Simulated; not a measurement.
Timings for Si2H3O2: PBE, CCSD(T) and more

Si2H3O2 has 7 atoms, and is taken here with a charge of +1 and with spin multiplicity 1. A run at the CCSD(T)/def2-TZVPP level (188 basis functions) finished in 53 s, on 2 threads of an Arm Neoverse V2. Every run below took under a minute.

Neighbour distances: Si–Si 2.42 Å, Si–O 1.58 to 1.59 Å, Si–H 1.53 Å, O–H 0.96 Å. Single points, run with an electronic-structure code. Settings: def2-TZVPP (188 functions). Each one ran with 2 threads of an Arm Neoverse V2.

Method     Energy (hartree)  Correlation energy (hartree)  HOMO–LUMO gap (eV)  Wall time  Notes
PBE-D4     −730.63509        –                             –                   2.3 s
r²SCAN-D4  −730.95390        –                             –                   4.7 s
B3LYP-D4   −731.13474        –                             –                   3.4 s
PBE0-D4    −730.68194        –                             4.07                3.3 s
ωB97M-V    −731.00746        –                             –                   10 s
CCSD(T)    −729.93726        −0.72061                      –                   53 s       12 frozen orbitals

With matching settings and hardware, r²SCAN-D4 took about 2.1 times as long as PBE-D4, ωB97M-V about 4.4 times and CCSD(T) about 23 times.

The CCSD(T) run was launched with:
    dft run in.yaml --threads 2 --pin off --events-out ev --progress --plain --max-ram 4352MiB

Times are wall-clock times, each measured once on a shared host, where other jobs can slow it. The program was a development build of December 2026, and later builds may differ in speed. Unless noted, its times include a search for a lower state from other starts. The results hold for the settings shown, and need not be converged.
